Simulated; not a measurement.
# Timings for BaPt5: PBE and r²SCAN

The system is a crystal of composition BaPt5. A relaxation of cell and atoms at the r²SCAN level (6 atoms, 9×9×10 k mesh) finished in 2.4 min, on 1 thread of an Intel Xeon Platinum 8488C (Sapphire Rapids). Every run below took under five minutes.

Starting cell: 6 atoms, space group P6/mmm, edges of 5.592, 5.592 and 4.319 Å, angles of 90°, 90° and 120°, 19.49 Å³ per atom. Relaxations of cell and atoms, run with an electronic-structure code. Settings: a 9×9×10 k mesh; no spin polarisation.

| Method | Basis | Relaxed volume (Å³/atom) | Gap (eV) | Wall time | Hardware |
| --- | --- | --- | --- | --- | --- |
| PBE | PAW, 420 eV | 19.78 | none | 1.9 min | 1 thread, Arm Neoverse V2 |
| r²SCAN | PAW, 500 eV | 19.37 | none | 2.4 min | 1 thread, Intel Xeon Platinum 8488C (Sapphire Rapids) |

No cost ratio is given, since the runs differ in hardware and settings.

The r²SCAN run was launched with `dft run input.yaml --threads 1 --pin off --max-ram 2560MiB --backend cpu --events-out ev --progress --plain --runs-dir out`.

Times are wall-clock times, each measured once on a shared host, where other jobs can slow it. The program was a development build of December 2026, and later builds may differ in speed. Results belong to these settings; their convergence is not shown here.
